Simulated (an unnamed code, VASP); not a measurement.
How long does r²SCAN take for MgAgF3?

The system is a crystal of composition MgAgF3. A relaxation of cell and atoms at the r²SCAN+rVV10 level (10 atoms, 6×6×6 k mesh) needed 47 s in the unnamed code, on 2 threads of an AMD EPYC 7R13 (Zen 3).

Starting cell: 10 atoms, space group R-3c, edges of 5.527 Å, angles of 60°, 11.94 Å³ per atom. Relaxation of cell and atoms, computed with the unnamed code. Settings: plane waves to 500 eV with PAW; a 6×6×6 k mesh; no spin polarisation. r²SCAN+rVV10 took 47 s on 2 threads of an AMD EPYC 7R13 (Zen 3). Result: relaxed volume 11.74 Å³/atom, gap 2.72 eV.

Another cell: 10 atoms, space group R-3c, edges of 5.528 Å, angles of 60°, 11.95 Å³ per atom. Single point with forces and stress, computed with VASP 6.6.1. Settings: plane waves to 520 eV with PAW (Ag, F, Mg); a 6×6×6 k mesh; no spin polarisation; PBEsol. Result: gap 1.98 eV, pressure −0.6 GPa, largest force 0.008 eV/Å.

The r²SCAN+rVV10 run was launched with:
    dft run input.yaml --threads 2 --pin off --max-ram 20275MiB --backend cpu --events-out ev --progress --plain --runs-dir out

Each time is the wall time of a single run on a host shared with other jobs, which makes it rough. The unnamed code was a development build of December 2026, and later builds may differ in speed. Gaps are read on the k mesh, which can miss the band edges. Results belong to these settings; their convergence is not shown here.
